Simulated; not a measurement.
C3H4FGa: results and run times by method

C3H4FGa (SMILES C#[C][Ga]([CH3])[F]) has 9 atoms, and is taken here as neutral and with spin multiplicity 3, which need not be its ground state. A run at the PBE0/def2-TZVPD level (241 basis functions) finished in 53 s, on 2 threads of an Intel Xeon Platinum 8488C (Sapphire Rapids). Every run below took under a minute.

Neighbour distances: Ga–F 1.77 Å, Ga–C 1.91 to 1.96 Å, C–C 1.22 Å, C–H 1.07 to 1.09 Å. Single point, run with an electronic-structure code. Settings: def2-TZVPD (241 functions); unrestricted. PBE0 took 53 s on 2 threads of an Intel Xeon Platinum 8488C (Sapphire Rapids). Result: energy −2140.83510 hartree.

Another geometry was used too. Neighbour distances: Ga–F 1.76 Å, Ga–C 1.97 to 2.03 Å, C–C 1.21 Å, C–H 1.06 to 1.09 Å. Single point, computed with an electronic-structure code. Settings: def2-SVP (108 functions); unrestricted; no search from other starts. r²SCAN-D4 took 4.2 s on 2 threads of an Intel Xeon Platinum 8488C (Sapphire Rapids). Result: energy −2140.69825 hartree.

The PBE0/def2-TZVPD run was launched with:
    dft run input.yaml --threads 2 --pin off --max-ram 4350MiB --events-out events.jsonl --progress --plain --runs-dir runs

Times are wall-clock times, each measured once on a host shared with other jobs, which makes it rough. The program was a development build of December 2026, and later builds may differ in speed. Unless noted, its times include a search for a lower state from other starts. Results belong to these settings; their convergence is not shown here.
